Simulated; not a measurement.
C18H15BrTe at 3 levels of theory: results, times and hardware

C18H15BrTe has 35 atoms, and is taken here with a charge of −1 and with spin multiplicity 2. A run at the PBE0-D4/def2-TZVP level (746 basis functions) finished in 9.5 s, on one NVIDIA H100 GPU and 2 threads of an AMD EPYC 7R13 (Zen 3). Every run below took under ten seconds.

Neighbour distances: Te–Br 2.84 Å, C–Te 2.15 to 2.24 Å, C–C 1.40 to 1.41 Å, C–H 1.10 Å. Single points, computed with an electronic-structure code. Settings: def2-TZVP (746 functions); unrestricted; no search from other starts; density fitting; core potential. Hardware for each run: one NVIDIA H100 GPU and 2 threads of an AMD EPYC 7R13 (Zen 3).

Method   Energy (hartree)  Wall time  Notes
LDA      −3527.04617       7.0 s      started from an earlier run
PBE-D4   −3536.13066       7.0 s      started from an earlier run
PBE0-D4  −3536.28023       9.5 s

No ratio to PBE-D4 is drawn for PBE0-D4, since the runs differ in settings. The highest filled level lies above zero in at least one run, where the extra charge is then held only by the finite basis.

The PBE0-D4 run was launched with:
    dft run in.yaml --threads 2 --pin off --events-out ev --progress --plain --max-ram 22528MiB --backend cuda --devices 0, --max-vram 18GiB

Each time is the wall time of a single run on a shared host, where other jobs can slow it. Other jobs may have used the GPU too. The program was a development build of December 2026, and later builds may differ in speed. Results belong to these settings; their convergence is not shown here.
